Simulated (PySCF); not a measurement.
Timings for C3H4ClO2: B3LYP and PBE0

C3H4ClO2 (SMILES CC(=[Cl+])C(=O)O) has 10 atoms, and is taken here with a charge of +1 and with spin multiplicity 1. A run at the PBE0-D3(BJ)/def2-TZVP level (216 basis functions) needed 15 s in PySCF, on 1 thread of an Intel Xeon Platinum 8259CL (Cascade Lake). Every run below took under a minute.

Neighbour distances include: C–Cl 1.62 Å, C–O 1.19 to 1.31 Å, C–C 1.43 to 1.55 Å, O–H 0.98 Å. TDDFT calculation with polarisability, computed with PySCF 2.14.0 (with in-house routines). Settings: def2-SVPD (165 functions); density fitting. B3LYP (6 singlets) took 20 s on 1 thread of an Intel Xeon Platinum 8259CL (Cascade Lake). Result: lowest singlet excitation 2.22 eV, HOMO–LUMO gap 3.52 eV.

The geometry is the same as above. Single point, computed with PySCF 2.14.0 (with in-house routines). Settings: def2-TZVP (216 functions); density fitting. PBE0-D3(BJ) took 15 s on 1 thread of an Intel Xeon Platinum 8259CL (Cascade Lake). Result: energy −726.72403 hartree, HOMO–LUMO gap 3.96 eV.

Each time is the wall time of a single run on a host shared with other jobs, which makes it rough. The results hold for the settings shown, and need not be converged.
